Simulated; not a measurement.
# The cost of calculations on TbCl6

TbCl6 has 7 atoms, and is taken here with a charge of −2 and with spin multiplicity 8, which need not be its ground state. A run at the PBE0-D4/def2-TZVP level (315 basis functions) took 65 s, on 4 threads of an Intel Xeon 6975P-C (Granite Rapids), building on an earlier run. Every run below took under five minutes.

Neighbour distances: Tb–Cl 2.73 Å. Single points, computed with an electronic-structure code. Settings: def2-TZVP (315 functions); unrestricted; no search from other starts; core potential; started from an earlier run. Hardware for each run: 4 threads of an Intel Xeon 6975P-C (Granite Rapids).

| Method | Energy (hartree) | Wall time |
| --- | --- | --- |
| PBE-D4 | −3584.25634 | 12 s |
| PBE0-D4 | −3584.30027 | 65 s |
| r²SCANh-D4 | −3584.90000 | 3.8 min |

No ratio to PBE-D4 is drawn for PBE0-D4 or r²SCANh-D4, because of a start from an earlier run. The highest filled level lies above zero in at least one run, where the extra charge is then held only by the finite basis.

The PBE0-D4 run was launched with `dft run in.yaml --threads 4 --pin off --events-out ev --progress --plain --max-ram 6963MiB`.

Times are wall-clock times, each measured once on a host shared with other jobs, which makes it rough. The program was a development build of December 2026, and later builds may differ in speed. The results hold for the settings shown, and need not be converged.
